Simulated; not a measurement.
# CH3CuSi: results and run times by method

CH3CuSi has 6 atoms, and is taken here as neutral and with spin multiplicity 1. A run at the r²SCAN-D4/def2-SVP level (78 basis functions) needed 1.7 s, on 2 threads of an Arm Neoverse V2. Every run below took under ten seconds.

Neighbour distances: Cu–C 2.04 Å, Si–C 1.83 Å, Cu–H 1.50 Å, C–H 1.10 Å. Single points, computed with an electronic-structure code. Each one ran with 2 threads of an Arm Neoverse V2.
- r²SCAN-D4 (def2-SVP, 78 functions; no search from other starts): 1.7 s; energy −1969.39769 hartree, HOMO–LUMO gap 0.56 eV
- HF (STO-3G, 35 functions): 0.74 s; energy −1944.92015 hartree

No cost ratio is given, since the runs differ in settings.

The r²SCAN-D4/def2-SVP run was launched with `dft run input.yaml --threads 2 --pin off --max-ram 4350MiB --events-out events.jsonl --progress --plain --runs-dir runs`.

Each time is the wall time of a single run on a shared host, where other jobs can slow it. The times of the program are those of a development build of December 2026. Unless noted, its times include a search for a lower state from other starts. The results hold for the settings shown, and need not be converged.
